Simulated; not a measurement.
Ti24O47 at 3 levels of theory: results, times and hardware

The system is a supercell of composition Ti24O47 with a charge of +2 per cell. A run at the HSE06 level (71 atoms, 1×1×1 shifted k mesh) took 29 s, on one NVIDIA H100 GPU and 4 threads of an AMD EPYC 7R13 (Zen 3). Every run below took under a minute.

Cell: 71 atoms, edges of 9.183, 9.183 and 8.817 Å, angles of 90°, 10.47 Å³ per atom. Single points with forces, populations and analysis of states, run with an electronic-structure code. Settings: a 1×1×1 shifted k mesh; no spin polarisation; symmetry off. Each run used one NVIDIA H100 GPU and 4 threads of an AMD EPYC 7R13 (Zen 3).

Method  Basis        Gap (eV)  Largest force (eV/Å)  Wall time
PBE     PAW, 420 eV  2.25      0.153                 4.9 s
r²SCAN  PAW, 500 eV  2.59      0.083                 6.6 s
HSE06   PAW, 420 eV  3.78      0.424                 29 s

No ratio to PBE is drawn for r²SCAN or HSE06, because of different settings or a GPU on a shared host. From PBE to HSE06 the gap goes from 2.25 to 3.78 eV.

The HSE06 run was launched with:
    dft run in.yaml --threads 4 --pin off --max-ram 42750MiB --runs-dir r --events-out ev --progress --plain --backend cuda --devices 0, --max-vram 37GiB

Times are wall-clock times, each measured once on a shared host, where other jobs can slow it. Other jobs may have used the GPU too. The times of the program are those of a development build of December 2026. Gaps lie between the cell's highest filled and lowest empty level on the k mesh. The 1×1×1 mesh is coarse, and a denser one would cost more. The results hold for the settings shown, and need not be converged.
